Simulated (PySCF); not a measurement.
# C6H9F at 3 levels of theory: results, times and hardware

C6H9F (SMILES C=C1CCCC1F) has 16 atoms, and is taken here as neutral and with spin multiplicity 1. An NMR calculation at the PBE0/pcSseg-1 level (164 basis functions) finished in 19 s in PySCF, on 1 thread of an Arm Neoverse V2. Every run below took under a minute.

Neighbour distances: C–F 1.38 Å, C–C 1.32 to 1.53 Å, C–H 1.08 to 1.10 Å. NMR calculations, run with PySCF 2.14.0 (with in-house routines). Settings: density fitting. Each run used 1 thread of an Arm Neoverse V2.

| Method | Basis | Mean C shielding (ppm) | Mean H shielding (ppm) | HOMO–LUMO gap (eV) | Wall time | Notes |
| --- | --- | --- | --- | --- | --- | --- |
| HCTH407 | aug-cc-pVDZ (242 functions) | 118.5 | 28.39 | 4.92 | 28 s | continuum solvent, cyclohexane |
| PBE0 | pcSseg-1 (164 functions) | 108.0 | 28.43 | 7.18 | 19 s | also field gradients |
| ωB97X | pcseg-1 (143 functions) | 120.1 | 28.72 | 11.75 | 16 s |  |

No ratio to HCTH407/aug-cc-pVDZ is drawn for PBE0/pcSseg-1 or ωB97X/pcseg-1, since the runs differ in settings.

Times are wall-clock times, each measured once on a host shared with other jobs, which makes it rough. Results belong to these settings; their convergence is not shown here.
